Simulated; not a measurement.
# What PBE and CCSD(T) cost for CH2OS2

CH2OS2 has 6 atoms, and is taken here as neutral and with spin multiplicity 1. A run at the CCSD(T)/def2-TZVPP level (174 basis functions) needed 39 s, on 2 threads of an Arm Neoverse V1. Every run below took under a minute.

Neighbour distances: C–S 1.78 Å, C–O 1.19 Å, S–H 1.34 Å. Single points, run with an electronic-structure code. Each one ran with 2 threads of an Arm Neoverse V1.

| Method | Basis | Energy (hartree) | Correlation energy (hartree) | HOMO–LUMO gap (eV) | Wall time | Notes |
| --- | --- | --- | --- | --- | --- | --- |
| LDA | def2-TZVPP (174 functions) | −907.37389 | – | – | 1.1 s |  |
| PBE-D4 | def2-TZVPP (174 functions) | −910.54113 | – | – | 1.9 s |  |
| B97M-V | def2-TZVPP (174 functions) | −910.77045 | – | – | 8.5 s |  |
| r²SCAN-D4 | def2-TZVPP (174 functions) | −910.88664 | – | – | 3.7 s |  |
| HF | STO-3G (30 functions) | −898.73836 | – | – | 0.15 s |  |
| B3LYP-D4 | def2-TZVPP (174 functions) | −911.03790 | – | – | 2.8 s |  |
| PBE0-D4 | def2-TZVPP (174 functions) | −910.59600 | – | 7.03 | 2.8 s |  |
| ωB97M-V | def2-TZVPP (174 functions) | −910.91524 | – | – | 7.5 s |  |
| B2PLYP | def2-TZVPP (174 functions) | −910.66010 | – | – | 4.5 s | 12 frozen orbitals |
| MP2 | def2-QZVPP (314 functions) | −909.85301 | −0.80029 | – | 13 s | 12 frozen orbitals |
| RPA@PBE | def2-TZVPP (174 functions) | −910.15932 | −1.19221 | – | 3.9 s | 12 frozen orbitals |
| CCSD(T) | def2-TZVPP (174 functions) | −909.83396 | −0.80866 | – | 39 s | 12 frozen orbitals |

With matching settings and hardware, B2PLYP/def2-TZVPP took about 2.4 times as long as PBE-D4/def2-TZVPP, RPA@PBE/def2-TZVPP about 2.1 times and CCSD(T)/def2-TZVPP about 21 times. No ratio to PBE-D4/def2-TZVPP is drawn for MP2/def2-QZVPP, since the runs differ in settings.

The CCSD(T)/def2-TZVPP run was launched with `dft run in.yaml --threads 2 --pin off --events-out ev --progress --plain --max-ram 4352MiB`.

Each time is the wall time of a single run on a shared host, where other jobs can slow it. The times of the program are those of a development build of December 2026. Unless noted, its times include a search for a lower state from other starts. Results belong to these settings; their convergence is not shown here.
